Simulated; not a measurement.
# The cost of calculations on Li2Al4

Li2Al4 has 6 atoms, and is taken here as neutral and with spin multiplicity 1. A run at the CCSD(T)/def2-TZVPP level (206 basis functions) needed 39 s, on 4 threads of an AMD EPYC 7B13 (Zen 3), building on an earlier run.

Neighbour distances: Al–Al 2.48 to 2.53 Å, Li–Al 2.68 to 2.74 Å. Single points, run with an electronic-structure code. Settings: no search from other starts; started from an earlier run. Each run used 4 threads of an AMD EPYC 7B13 (Zen 3).
- PBE-D4 (def2-TZVP, 176 functions; also forces): 2.7 s; energy −984.22210 hartree, HOMO–LUMO gap 1.45 eV, dipole 6.88 D
- revPBE-D4 (def2-TZVP, 176 functions): 2.6 s; energy −984.59986 hartree, HOMO–LUMO gap 1.45 eV
- r²SCAN-D4 (def2-TZVP, 176 functions): 4.2 s; energy −984.66805 hartree, HOMO–LUMO gap 1.67 eV
- PBE0-D4 (def2-TZVP, 176 functions): 3.3 s; energy −984.29918 hartree, HOMO–LUMO gap 2.49 eV
- r²SCANh-D4 (def2-TZVP, 176 functions): 5.5 s; energy −984.65563 hartree, HOMO–LUMO gap 2.06 eV
- CCSD(T) (def2-TZVPP, 206 functions; 20 frozen orbitals): 39 s; energy −982.99922 hartree, correlation energy −0.47854 hartree

No ratio to PBE-D4/def2-TZVP is drawn for the higher levels, since the runs differ in settings.

The CCSD(T)/def2-TZVPP run was launched with `dft run in.yaml --threads 4 --pin off --events-out ev --progress --plain --max-ram 3916MiB`.

Each time is the wall time of a single run on a shared host, where other jobs can slow it. The times of the program are those of a development build of December 2026. Results belong to these settings; their convergence is not shown here.
